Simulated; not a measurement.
# Timings for C6H3ClN2: r²SCAN, CCSD(T) and more

C6H3ClN2 (SMILES C#Cc1cc(Cl)ncn1) has 12 atoms, and is taken here as neutral and with spin multiplicity 1. A run at the CCSD(T)/def2-SVP level (145 basis functions) finished in 82 s, on 2 threads of an Arm Neoverse V1. Every run below took under five minutes.

Neighbour distances: C–Cl 1.74 Å, C–N 1.33 to 1.36 Å, C–C 1.22 to 1.43 Å, C–H 1.08 to 1.10 Å. Single points, computed with an electronic-structure code. Each run used 2 threads of an Arm Neoverse V1.
- MP2 (def2-TZVPP, 332 functions; 13 frozen orbitals): 25 s; energy −798.89896 hartree, correlation energy −1.49231 hartree
- CCSD(T) (def2-SVP, 145 functions; 13 frozen orbitals): 82 s; energy −798.16859 hartree, correlation energy −1.30104 hartree

No cost ratio is given, since the runs differ in settings.

Another geometry was used too. Neighbour distances: C–Cl 1.72 Å, C–N 1.31 to 1.34 Å, C–C 1.20 to 1.42 Å, C–H 1.05 to 1.08 Å. Single point, computed with an electronic-structure code. Settings: def2-SVP (145 functions); no search from other starts. r²SCAN-D4 took 4.5 s on 2 threads of an Arm Neoverse V1. Result: energy −799.45173 hartree, HOMO–LUMO gap 3.80 eV.

The CCSD(T)/def2-SVP run was launched with `dft run input.yaml --threads 2 --pin off --max-ram 5220MiB --events-out events.jsonl --progress --plain --runs-dir runs`.

Each time is the wall time of a single run on a host shared with other jobs, which makes it rough. The times of the program are those of a development build of December 2026. Unless noted, its times include a search for a lower state from other starts. The results hold for the settings shown, and need not be converged.
